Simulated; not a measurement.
# Timings for GeSi2NH3: HF and r²SCAN

GeSi2NH3 has 7 atoms, and is taken here as neutral and with spin multiplicity 1. A run at the r²SCAN-D4/def2-SVP level (97 basis functions) finished in 5.7 s, on 1 thread of an Arm Neoverse N1.

Neighbour distances include: Ge–N 1.81 Å, Si–Si 2.29 Å, Si–N 1.74 to 1.80 Å, Ge–H 1.70 Å. Single points, run with an electronic-structure code. Each one ran with 1 thread of an Arm Neoverse N1.

| Method | Basis | Energy (hartree) | HOMO–LUMO gap (eV) | Wall time | Notes |
| --- | --- | --- | --- | --- | --- |
| r²SCAN-D4 | def2-SVP (97 functions) | −2711.91953 | 1.92 | 5.7 s | no search from other starts |
| HF | STO-3G (44 functions) | −2678.36355 | – | 0.69 s |  |

No cost ratio is given, since the runs differ in settings.

The r²SCAN-D4/def2-SVP run was launched with `dft run input.yaml --threads 1 --pin off --max-ram 2610MiB --events-out events.jsonl --progress --plain --runs-dir runs`.

Each time is the wall time of a single run on a shared host, where other jobs can slow it. The program was a development build of December 2026, and later builds may differ in speed. Unless noted, its times include a search for a lower state from other starts. The results hold for the settings shown, and need not be converged.
